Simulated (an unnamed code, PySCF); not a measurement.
Timings for C2H10O2SSi2: r²SCAN, CCSD(T) and more

C2H10O2SSi2 (SMILES CO[SiH](O[SiH3])SC) has 17 atoms, and is taken here as neutral and with spin multiplicity 1. A run at the CCSD(T)/def2-SVP level (160 basis functions) needed 39 s in the unnamed code, on 4 threads of an Arm Neoverse V1.

Neighbour distances include: Si–S 2.13 Å, C–S 1.84 Å, Si–O 1.65 to 1.67 Å, C–O 1.41 Å. Single points, run with the unnamed code. Hardware for each run: 4 threads of an Arm Neoverse V1.

Method   Basis                       Energy (hartree)  Correlation energy (hartree)  Wall time  Notes
MP2      def2-TZVPP (390 functions)  −1208.22234       −1.24116                      12 s       19 frozen orbitals
CCSD(T)  def2-SVP (160 functions)    −1207.42906       −1.08363                      39 s       19 frozen orbitals

No cost ratio is given, since the runs differ in settings.

Another geometry was used too. Neighbour distances include: Si–S 2.14 Å, Si–O 1.60 to 1.63 Å, C–S 1.82 Å, C–O 1.40 Å. NMR calculation with field gradients, computed with PySCF 2.14.0 (with in-house routines). Settings: pcSseg-1 (190 functions); density fitting; PBE0. Result: mean C shielding 155.7 ppm, mean H shielding 27.87 ppm, HOMO–LUMO gap 7.06 eV.

Another geometry was used too. Neighbour distances include: Si–S 2.12 Å, C–S 1.82 Å, Si–O 1.61 to 1.63 Å, C–O 1.40 Å. Single point, run with the unnamed code. Settings: def2-SVP (160 functions); no search from other starts. r²SCAN-D4 took 2.3 s on 4 threads of an Arm Neoverse V1. Result: energy −1209.29654 hartree.

The CCSD(T)/def2-SVP run was launched with:
    dft run input.yaml --threads 4 --pin off --max-ram 7830MiB --events-out events.jsonl --progress --plain --runs-dir runs

Each time is the wall time of a single run on a host shared with other jobs, which makes it rough. The unnamed code was a development build of December 2026, and later builds may differ in speed. Unless noted, its times include a search for a lower state from other starts. Results belong to these settings; their convergence is not shown here.
